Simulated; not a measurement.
# How long does r²SCAN take for C4H4F?

C4H4F (SMILES [CH2-]C1=C(F)C1) has 9 atoms, and is taken here with a charge of −1 and with spin multiplicity 1. A run at the r²SCAN-D4/def2-SVPD level (135 basis functions) finished in 3.9 s, on 2 threads of an Intel Xeon at 2.5 GHz (Skylake/Cascade Lake).

Neighbour distances: C–F 1.45 Å, C–C 1.33 to 1.52 Å, C–H 1.08 to 1.10 Å. Single points, run with an electronic-structure code. Each run used 2 threads of an Intel Xeon at 2.5 GHz (Skylake/Cascade Lake).
- r²SCAN-D4 (def2-SVPD, 135 functions; no search from other starts): 3.9 s; energy −254.24760 hartree
- HF (STO-3G, 29 functions): 0.29 s; energy −249.66714 hartree

No cost ratio is given, since the runs differ in settings.

The r²SCAN-D4/def2-SVPD run was launched with `dft run input.yaml --threads 2 --pin off --max-ram 4350MiB --events-out events.jsonl --progress --plain --runs-dir runs`.

Times are wall-clock times, each measured once on a host shared with other jobs, which makes it rough. The times of the program are those of a development build of December 2026. Unless noted, its times include a search for a lower state from other starts. Results belong to these settings; their convergence is not shown here.
